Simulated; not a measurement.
The cost of calculations on In2H6O6

In2H6O6 has 14 atoms, and is taken here with a charge of +1 and with spin multiplicity 2. A run at the PBE0-D4/def2-TZVP level (322 basis functions) needed 31 s, on 4 threads of an Arm Neoverse V1.

Neighbour distances: In–In 3.33 Å, In–O 2.02 to 2.19 Å, O–H 0.98 Å. Single points, run with an electronic-structure code. Settings: def2-TZVP (322 functions); unrestricted; no search from other starts; core potential. Each run used 4 threads of an Arm Neoverse V1.

Method   Energy (hartree)  Wall time  Notes
LDA      −831.37909        5.5 s      started from an earlier run
PBE-D4   −834.80008        11 s       started from an earlier run
PBE0-D4  −834.74105        31 s

No ratio to PBE-D4 is drawn for PBE0-D4, since the runs differ in settings.

The PBE0-D4 run was launched with:
    dft run in.yaml --threads 4 --pin off --events-out ev --progress --plain --max-ram 4787MiB

Times are wall-clock times, each measured once on a shared host, where other jobs can slow it. The program was a development build of December 2026, and later builds may differ in speed. The results hold for the settings shown, and need not be converged.
